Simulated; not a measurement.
# C2H6AlClSi at 8 levels of theory: results, times and hardware

C2H6AlClSi (SMILES C=[CH][AlH][SiH2]Cl) has 11 atoms, and is taken here as neutral and with spin multiplicity 1. A run at the CCSD(T)/def2-TZVPP level (272 basis functions) needed 2.6 min, on 4 threads of an Arm Neoverse V1.

Neighbour distances include: Si–Cl 2.08 Å, Al–Si 2.47 Å, Al–C 1.93 Å, C–C 1.34 Å. Single points, run with an electronic-structure code. Hardware for each run: 4 threads of an Arm Neoverse V1.

| Method | Basis | Energy (hartree) | Correlation energy (hartree) | HOMO–LUMO gap (eV) | Dipole (D) | Wall time | Notes |
| --- | --- | --- | --- | --- | --- | --- | --- |
| PBE-D4 | def2-TZVPP (272 functions) | −1071.43370 | – | 3.36 | 1.52 | 3.0 s | also forces |
| r²SCAN-D4 | def2-TZVPP (272 functions) | −1071.88127 | – | 3.82 | 1.55 | 5.5 s | also forces |
| PBE0-D4 | def2-TZVPP (272 functions) | −1071.53446 | – | 5.28 | – | 3.9 s |  |
| ωB97M-V | def2-TZVPP (272 functions) | −1071.90709 | – | 8.98 | 1.63 | 15 s | also forces |
| ωB97X-V | def2-TZVPP (272 functions) | −1071.83831 | – | 9.46 | – | 10 s |  |
| B2PLYP | def2-TZVPP (272 functions) | −1071.57169 | – | – | – | 7.0 s | 17 frozen orbitals |
| MP2 | def2-QZVPP (504 functions) | −1070.45553 | −0.76266 | – | – | 26 s | 17 frozen orbitals |
| CCSD(T) | def2-TZVPP (272 functions) | −1070.46576 | −0.80496 | – | – | 2.6 min | 17 frozen orbitals |

With matching settings and hardware, r²SCAN-D4/def2-TZVPP took about 1.9 times as long as PBE-D4/def2-TZVPP, and ωB97M-V/def2-TZVPP about 4.9 times. No ratio to PBE-D4/def2-TZVPP is drawn for the other higher levels, since the runs differ in settings.

The CCSD(T)/def2-TZVPP run was launched with `dft run in.yaml --threads 4 --pin off --events-out ev --progress --plain --max-ram 10444MiB`.

Each time is the wall time of a single run on a host shared with other jobs, which makes it rough. The times of the program are those of a development build of December 2026. Unless noted, its times include a search for a lower state from other starts. Results belong to these settings; their convergence is not shown here.
